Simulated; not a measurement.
# How long does PBE0 take for C4H12BrN?

C4H12BrN (SMILES C[N+](C)(C)C.[Br-]) has 18 atoms, and is taken here as neutral and with spin multiplicity 3, which need not be its ground state. A run at the PBE0-D4/def2-TZVP level (275 basis functions) finished in 43 s, on 4 threads of an Arm Neoverse V2.

Neighbour distances: C–N 1.49 to 1.51 Å, C–H 1.10 to 1.11 Å. No bond of normal length joins C4H12N and Br, which come within 2.46 Å. Single points, run with an electronic-structure code. Settings: unrestricted; no search from other starts. Each run used 4 threads of an Arm Neoverse V2.
- PBE-D4 (def2-TZVP, 275 functions; started from an earlier run): 10 s; energy −2787.75656 hartree
- RPBE-D3(BJ)-ATM (6-31G*, 126 functions): 4.5 s; energy −2787.93008 hartree
- PBE0-D4 (def2-TZVP, 275 functions): 43 s; energy −2787.87052 hartree

No ratio to PBE-D4/def2-TZVP is drawn for PBE0-D4/def2-TZVP, since the runs differ in settings.

The PBE0-D4/def2-TZVP run was launched with `dft run in.yaml --threads 4 --pin off --events-out ev --progress --plain --max-ram 8704MiB`.

Times are wall-clock times, each measured once on a shared host, where other jobs can slow it. The program was a development build of December 2026, and later builds may differ in speed. The results hold for the settings shown, and need not be converged.
